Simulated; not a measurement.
Timings for CSe2: PBE, CCSD(T) and more

CSe2 has 3 atoms, and is taken here with a charge of +1 and with spin multiplicity 2. A run at the CCSD(T)/def2-TZVPP level (127 basis functions) needed 15 s, on 4 threads of an Intel Xeon Platinum 8488C (Sapphire Rapids). Every run below took under a minute.

Neighbour distances: C–Se 1.69 Å. Single points, computed with an electronic-structure code. Settings: unrestricted. Each one ran with 4 threads of an Intel Xeon Platinum 8488C (Sapphire Rapids).

Method     Basis                       Energy (hartree)  Correlation energy (hartree)  Wall time  Notes
PBE-D4     def2-TZVPP (127 functions)  −4840.11698       –                             5.5 s
r²SCAN-D4  def2-TZVPP (127 functions)  −4840.82843       –                             24 s
B3LYP-D4   def2-TZVPP (127 functions)  −4840.94329       –                             11 s
PBE0-D4    def2-TZVPP (127 functions)  −4840.25468       –                             10 s
ωB97M-V    def2-TZVPP (127 functions)  −4840.58546       –                             41 s
B2PLYP     def2-TZVPP (127 functions)  −4840.08434       –                             13 s       19 frozen orbitals
MP2        def2-QZVPP (235 functions)  −4838.56792       −1.22919                      57 s       19 frozen orbitals
CCSD(T)    def2-TZVPP (127 functions)  −4837.91724       −0.67457                      15 s       19 frozen orbitals

No ratio to PBE-D4/def2-TZVPP is drawn for the higher levels, because of different settings or searches for a lower state. ⟨S²⟩ of the unrestricted determinant reaches 1.13, against 0.75 for a pure spin state.

The CCSD(T)/def2-TZVPP run was launched with:
    dft run in.yaml --threads 4 --pin off --events-out ev --progress --plain --max-ram 10444MiB

Each time is the wall time of a single run on a host shared with other jobs, which makes it rough. The times of the program are those of a development build of December 2026. Unless noted, its times include a search for a lower state from other starts. Results belong to these settings; their convergence is not shown here.
